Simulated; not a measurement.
GeSi23O48 at 3 levels of theory: results, times and hardware

The system is a supercell of composition GeSi23O48. A run at the HSE06 level (72 atoms, 1×1×1 k mesh) finished in 32 s, on 8 threads of an Intel Xeon Platinum 8488C (Sapphire Rapids), building on an earlier run.

Cell: 72 atoms, edges of 10.042, 10.042 and 11.019 Å, angles of 90°, 90° and 120°, 13.36 Å³ per atom. Single points with forces, computed with an electronic-structure code. Settings: a 1×1×1 k mesh; no spin polarisation. Each one ran with 8 threads of an Intel Xeon Platinum 8488C (Sapphire Rapids).

Method  Basis                         Gap (eV)  Largest force (eV/Å)  Wall time  Notes
PBE     PAW (an earlier set), 420 eV  5.36      0.010                 1.8 s      started from an earlier run
r²SCAN  PAW (an earlier set), 500 eV  6.03      0.415                 8.5 s
HSE06   PAW (an earlier set), 420 eV  7.26      0.511                 32 s       started from an earlier run; also populations and analysis of states

No ratio to PBE is drawn for r²SCAN or HSE06, since the runs differ in settings. From PBE to HSE06 the gap goes from 5.36 to 7.26 eV.

The HSE06 run was launched with:
    dft run input.yaml --threads 8 --pin off --max-ram 18841MiB --backend cpu --events-out ev --progress --plain --runs-dir out

Each time is the wall time of a single run on a host shared with other jobs, which makes it rough. The times of the program are those of a development build of December 2026. Gaps lie between the cell's highest filled and lowest empty level on the k mesh. The 1×1×1 mesh is coarse, and a denser one would cost more. The results hold for the settings shown, and need not be converged.
